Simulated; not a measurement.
What r²SCAN and CCSD(T) cost for SnNH

SnNH (SMILES [NH]=[Sn]) has 3 atoms, and is taken here as neutral and with spin multiplicity 3, which need not be its ground state. A run at the CCSD(T)/def2-TZVPP level (95 basis functions) took 51 s, on 1 thread of an Arm Neoverse V2. Every run below took under a minute.

Neighbour distances: Sn–N 2.10 Å, N–H 1.03 Å. Single points, computed with an electronic-structure code. Settings: unrestricted; core potential. Hardware for each run: 1 thread of an Arm Neoverse V2.

Method   Basis                       Energy (hartree)  Correlation energy (hartree)  Dipole (D)  Wall time  Notes
PBE0     def2-TZVPD (102 functions)  −269.51844        –                             1.43        16 s       also forces
CCSD(T)  def2-TZVPP (95 functions)   −268.82297        −0.47831                      –           51 s       5 frozen orbitals

No ratio is drawn from the two times, since the runs differ in settings.

Another geometry was used too. Neighbour distances: Sn–N 2.07 Å, N–H 1.01 Å. Single point, computed with an electronic-structure code. Settings: def2-SVP (45 functions); unrestricted; no search from other starts; core potential. r²SCAN-D4 took 1.9 s on 1 thread of an Arm Neoverse V2. Result: energy −269.54703 hartree.

The CCSD(T)/def2-TZVPP run was launched with:
    dft run input.yaml --threads 1 --pin off --max-ram 2610MiB --events-out events.jsonl --progress --plain --runs-dir runs

Times are wall-clock times, each measured once on a host shared with other jobs, which makes it rough. The times of the program are those of a development build of December 2026. Unless noted, its times include a search for a lower state from other starts. The results hold for the settings shown, and need not be converged.
